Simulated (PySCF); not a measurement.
CBF2N: results and run times by method

The system is CBF2N in a periodic box. A run at the G₀W₀@PBE0 level (5 atoms, 1×1×1 k mesh) finished in 56 s in PySCF, on 2 threads of an Intel Xeon at 2.7 GHz, building on an earlier run.

Cell: 5 atoms, edges of 12.000, 13.000 and 11.000 Å, angles of 90°. Single points, computed with PySCF 2.14.0. Settings: Gaussian basis pob-tzvp-rev2 (all-electron); a 1×1×1 k mesh; no spin polarisation; integrals read from an earlier run. Each one ran with 2 threads of an Intel Xeon at 2.7 GHz.

Method     Gap (eV)  Correlation energy (eV/atom)  Wall time  Notes
RPA@PBE    –         −5.922                        46 s       5 frozen bands; time includes a second solve with a finite-size correction
G₀W₀@PBE0  13.82     –                             56 s       5 frozen bands

No cost ratio is given, because of a start from an earlier run. The 13.82 eV of G₀W₀@PBE0 is a quasiparticle gap; its starting point has 8.54 eV.

The G₀W₀@PBE0 run was launched with:
    OMP_NUM_THREADS=2 python -u run.py > log

Times are wall-clock times, each measured once on a host shared with other jobs, which makes it rough. Gaps lie between the cell's highest filled and lowest empty level on the k mesh. Results belong to these settings; their convergence is not shown here.
